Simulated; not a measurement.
# C3H7LiO at 2 levels of theory: results, times and hardware

C3H7LiO has 12 atoms, and is taken here as neutral and with spin multiplicity 1. A run at the r²SCAN-D4/def2-SVP level (100 basis functions) finished in 1.2 s, on 2 threads of an Intel Xeon Platinum 8488C (Sapphire Rapids). Every run below took under ten seconds.

Neighbour distances include: C–O 1.39 Å, C–C 1.45 to 1.50 Å, Li–O 1.87 Å, Li–C 2.28 to 2.30 Å. Single points, computed with an electronic-structure code. Each run used 2 threads of an Intel Xeon Platinum 8488C (Sapphire Rapids).
- r²SCAN-D4 (def2-SVP, 100 functions; no search from other starts): 1.2 s; energy −200.91561 hartree
- HF (STO-3G, 32 functions): 0.14 s; energy −197.41999 hartree

No cost ratio is given, since the runs differ in settings.

The r²SCAN-D4/def2-SVP run was launched with `dft run input.yaml --threads 2 --pin off --max-ram 4350MiB --events-out events.jsonl --progress --plain --runs-dir runs`.

Times are wall-clock times, each measured once on a shared host, where other jobs can slow it. The times of the program are those of a development build of December 2026. Unless noted, its times include a search for a lower state from other starts. The results hold for the settings shown, and need not be converged.
